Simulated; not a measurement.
ScSi: results and run times by method

ScSi has 2 atoms, and is taken here with a charge of +1 and with spin multiplicity 5, which need not be its ground state. A run at the RPA@PBE/def2-TZVPP level (106 basis functions) needed 12 s, on one NVIDIA H100 GPU and 2 threads of an AMD EPYC 7R13 (Zen 3). Every run below took under a minute.

Neighbour distances: Sc–Si 2.49 Å. Single points, run with an electronic-structure code. Settings: def2-TZVPP (106 functions); unrestricted.

Method   Energy (hartree)  Correlation energy (hartree)  Wall time  Hardware                                            Notes
PBE      −1049.46236       –                             4.9 s      1 × NVIDIA H100 + 2 threads, AMD EPYC 7R13 (Zen 3)
r²SCAN   −1049.77022       –                             4.8 s      1 × NVIDIA H100 + 2 threads, AMD EPYC 7R13 (Zen 3)  also forces
HF       −1048.40974       –                             17 s       1 thread, AMD EPYC 7R13 (Zen 3)
B3LYP    −1049.85670       –                             2.7 s      1 × NVIDIA H100 + 2 threads, AMD EPYC 7R13 (Zen 3)
PBE0     −1049.51776       –                             2.5 s      1 × NVIDIA H100 + 2 threads, AMD EPYC 7R13 (Zen 3)  also forces
r²SCAN0  −1049.75211       –                             3.2 s      1 × NVIDIA H100 + 2 threads, AMD EPYC 7R13 (Zen 3)
B2PLYP   −1049.46914       –                             6.5 s      1 × NVIDIA H100 + 2 threads, AMD EPYC 7R13 (Zen 3)  14 frozen orbitals
RPA@PBE  −1048.60450       −0.24619                      12 s       1 × NVIDIA H100 + 2 threads, AMD EPYC 7R13 (Zen 3)  14 frozen orbitals

No ratio to PBE is drawn for the higher levels, because of different settings or searches for a lower state.

The RPA@PBE run was launched with:
    dft run in.yaml --threads 2 --pin off --events-out ev --progress --plain --max-ram 16896MiB --backend cuda --devices 0, --max-vram 18GiB

Each time is the wall time of a single run on a shared host, where other jobs can slow it. Other jobs may have used the GPU too. The times of the program are those of a development build of December 2026. Unless noted, its times include a search for a lower state from other starts. Results belong to these settings; their convergence is not shown here.
